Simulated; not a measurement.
How long does CCSD(T) take for SiPH5SO?

SiPH5SO (SMILES O[SiH](P)S) has 9 atoms, and is taken here as neutral and with spin multiplicity 1. A run at the CCSD(T)/def2-TZVPP level (227 basis functions) finished in 2.0 min, on 2 threads of an Arm Neoverse V1.

Neighbour distances include: Si–S 2.14 Å, Si–P 2.25 Å, Si–O 1.64 Å, S–H 1.34 Å. Single points, run with an electronic-structure code. Each run used 2 threads of an Arm Neoverse V1.

Method     Basis                       Energy (hartree)  Correlation energy (hartree)  HOMO–LUMO gap (eV)  Dipole (D)  Wall time  Notes
LDA        def2-TZVPP (227 functions)  −1103.06378       –                             –                   –           1.9 s
revPBE-D4  def2-TZVPP (227 functions)  −1107.22135       –                             5.49                –           3.1 s
B97M-V     def2-TZVPP (227 functions)  −1107.13964       –                             5.97                –           14 s
r²SCAN-D4  def2-TZVPP (227 functions)  −1107.30975       –                             6.06                0.56        7.0 s      also forces
HF         6-31++G** (114 functions)   −1105.01222       –                             –                   0.65        6.0 s      also forces
HSE06-D4   def2-TZVPP (227 functions)  −1106.93398       –                             6.75                –           5.5 s
PBE0-D4    def2-TZVPP (227 functions)  −1106.95897       –                             7.53                –           4.7 s
ωB97X-V    def2-TZVPP (227 functions)  −1107.23724       –                             11.84               –           13 s
B2PLYP     def2-TZVPP (227 functions)  −1106.99983       –                             –                   –           7.5 s      16 frozen orbitals
MP2        def2-QZVPP (417 functions)  −1105.92561       −0.75687                      –                   –           29 s       16 frozen orbitals
RPA@PBE    def2-TZVPP (227 functions)  −1106.26480       −1.18779                      –                   –           6.5 s      16 frozen orbitals
CCSD(T)    def2-TZVPP (227 functions)  −1105.91607       −0.78132                      –                   –           2.0 min    16 frozen orbitals

On like hardware and at like settings, B2PLYP/def2-TZVPP took about 4.0 times as long as LDA/def2-TZVPP, RPA@PBE/def2-TZVPP about 3.4 times and CCSD(T)/def2-TZVPP about 62 times. No ratio to LDA/def2-TZVPP is drawn for r²SCAN-D4/def2-TZVPP or MP2/def2-QZVPP, since the runs differ in settings.

The CCSD(T)/def2-TZVPP run was launched with:
    dft run in.yaml --threads 2 --pin off --events-out ev --progress --plain --max-ram 4352MiB

Times are wall-clock times, each measured once on a host shared with other jobs, which makes it rough. The program was a development build of December 2026, and later builds may differ in speed. Unless noted, its times include a search for a lower state from other starts. Results belong to these settings; their convergence is not shown here.
